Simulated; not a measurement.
# Timings for Li2Ca: LDA, r²SCAN and more

The system is a crystal of composition Li2Ca. A relaxation of cell and atoms at the r²SCAN level (6 atoms, 6×6×6 k mesh) took 17 s, on 2 threads of an Arm Neoverse V2.

Starting cell: 6 atoms, space group Fd-3m, edges of 6.262 Å, angles of 60°, 28.94 Å³ per atom. Relaxations of cell and atoms, run with an electronic-structure code. Settings: no spin polarisation.

| Method | Basis | k mesh | Relaxed volume (Å³/atom) | Gap (eV) | Wall time | Hardware | Notes |
| --- | --- | --- | --- | --- | --- | --- | --- |
| LDA | PAW, 420 eV | 8×8×8 | 25.65 | none | 88 s | 1 thread, Intel Xeon at 2.5 GHz (Skylake/Cascade Lake) | also fields on a grid |
| PBEsol | PAW, 420 eV | 8×8×8 | 27.20 | none | 73 s | 1 thread, Intel Xeon at 2.5 GHz (Skylake/Cascade Lake) | also fields on a grid |
| r²SCAN | PAW (an earlier set), 500 eV | 6×6×6 | 28.52 | none | 17 s | 2 threads, Arm Neoverse V2 |  |

No ratio to LDA is drawn for r²SCAN, since the runs differ in hardware and settings.

The r²SCAN run was launched with `dft run input.yaml --threads 2 --pin off --max-ram 5632MiB --backend cpu --events-out ev --progress --plain --runs-dir out`.

Times are wall-clock times, each measured once on a host shared with other jobs, which makes it rough. The times of the program are those of a development build of December 2026. The results hold for the settings shown, and need not be converged.
